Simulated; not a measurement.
# Timings for ZnSi2Cl: HF and r²SCAN

ZnSi2Cl has 4 atoms, and is taken here with a charge of +1 and with spin multiplicity 1. A run at the r²SCAN-D4/def2-SVP level (85 basis functions) needed 2.6 s, on 1 thread of an Intel Xeon Platinum 8259CL (Cascade Lake).

Neighbour distances: Zn–Si 2.43 Å, Si–Cl 2.15 Å, Si–Si 2.37 Å. Single points, run with an electronic-structure code. Each one ran with 1 thread of an Intel Xeon Platinum 8259CL (Cascade Lake).
- r²SCAN-D4 (def2-SVP, 85 functions; no search from other starts): 2.6 s; energy −2817.57928 hartree, HOMO–LUMO gap 0.89 eV
- HF (STO-3G, 45 functions): 3.6 s; energy −2782.88157 hartree

No cost ratio is given, since the runs differ in settings.

The r²SCAN-D4/def2-SVP run was launched with `dft run input.yaml --threads 1 --pin off --max-ram 2610MiB --events-out events.jsonl --progress --plain --runs-dir runs`.

Each time is the wall time of a single run on a host shared with other jobs, which makes it rough. The times of the program are those of a development build of December 2026. Unless noted, its times include a search for a lower state from other starts. The results hold for the settings shown, and need not be converged.
